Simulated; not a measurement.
NiO2: results and run times by method

NiO2 has 3 atoms, and is taken here as neutral and with spin multiplicity 1. A run at the RPA@PBE/def2-TZVP level (107 basis functions) needed 2.4 s, on 4 threads of an Intel Xeon Platinum 8581C (Emerald Rapids), building on an earlier run. Every run below took under ten seconds.

Neighbour distances: Ni–O 1.58 Å. Single points, computed with an electronic-structure code. Settings: no search from other starts. Each run used 4 threads of an Intel Xeon Platinum 8581C (Emerald Rapids).

Method      Basis                      Energy (hartree)  Correlation energy (hartree)  HOMO–LUMO gap (eV)  Dipole (D)  Wall time  Notes
PBE-D4      def2-TZVP (107 functions)  −1658.37674       –                             0.43                –           0.35 s     started from an earlier run
r²SCAN-D4   def2-TZVP (107 functions)  −1658.64825       –                             0.75                0.66        0.80 s     started from an earlier run; also forces
HF          STO-3G (28 functions)      −1637.53367       –                             10.22               –           0.15 s
r²SCAN0-D4  def2-TZVP (107 functions)  −1658.49211       –                             3.59                –           1.1 s      started from an earlier run
ωB97M-V     def2-TZVP (107 functions)  −1658.53935       –                             8.28                –           3.4 s      started from an earlier run
ωB97X-V     def2-TZVP (107 functions)  −1658.45184       –                             8.17                –           3.0 s      started from an earlier run
B2PLYP      def2-TZVP (107 functions)  −1658.48089       –                             –                   –           1.1 s      7 frozen orbitals; started from an earlier run
MP2         def2-TZVP (107 functions)  −1657.48590       −1.22919                      –                   –           3.2 s      7 frozen orbitals; started from an earlier run
RPA@PBE     def2-TZVP (107 functions)  −1657.92442       −1.79851                      –                   –           2.4 s      7 frozen orbitals; started from an earlier run

No ratio to PBE-D4/def2-TZVP is drawn for the higher levels, because of different settings or a start from an earlier run.

The RPA@PBE/def2-TZVP run was launched with:
    dft run in.yaml --threads 4 --pin off --events-out ev --progress --plain --max-ram 3916MiB

Each time is the wall time of a single run on a host shared with other jobs, which makes it rough. The times of the program are those of a development build of December 2026. Results belong to these settings; their convergence is not shown here.
